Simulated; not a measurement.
# BSiPH2F2 at 2 levels of theory: results, times and hardware

BSiPH2F2 (SMILES FB[Si](F)=P) has 7 atoms, and is taken here as neutral and with spin multiplicity 1. A run at the r²SCAN-D4/def2-SVP level (88 basis functions) took 2.0 s, on 1 thread of an AMD EPYC 7R43 (Zen 3). Every run below took under ten seconds.

Neighbour distances include: Si–P 2.10 Å, Si–F 1.63 Å, B–Si 1.94 Å, B–F 1.32 Å. Single points, computed with an electronic-structure code. Each one ran with 1 thread of an AMD EPYC 7R43 (Zen 3).
- r²SCAN-D4 (def2-SVP, 88 functions; no search from other starts): 2.0 s; energy −856.11637 hartree, HOMO–LUMO gap 2.27 eV
- HF (STO-3G, 35 functions): 0.22 s; energy −844.11634 hartree

No ratio is drawn from the two times, since the runs differ in settings.

The r²SCAN-D4/def2-SVP run was launched with `dft run input.yaml --threads 1 --pin off --max-ram 2610MiB --events-out events.jsonl --progress --plain --runs-dir runs`.

Times are wall-clock times, each measured once on a shared host, where other jobs can slow it. The program was a development build of December 2026, and later builds may differ in speed. Unless noted, its times include a search for a lower state from other starts. The results hold for the settings shown, and need not be converged.
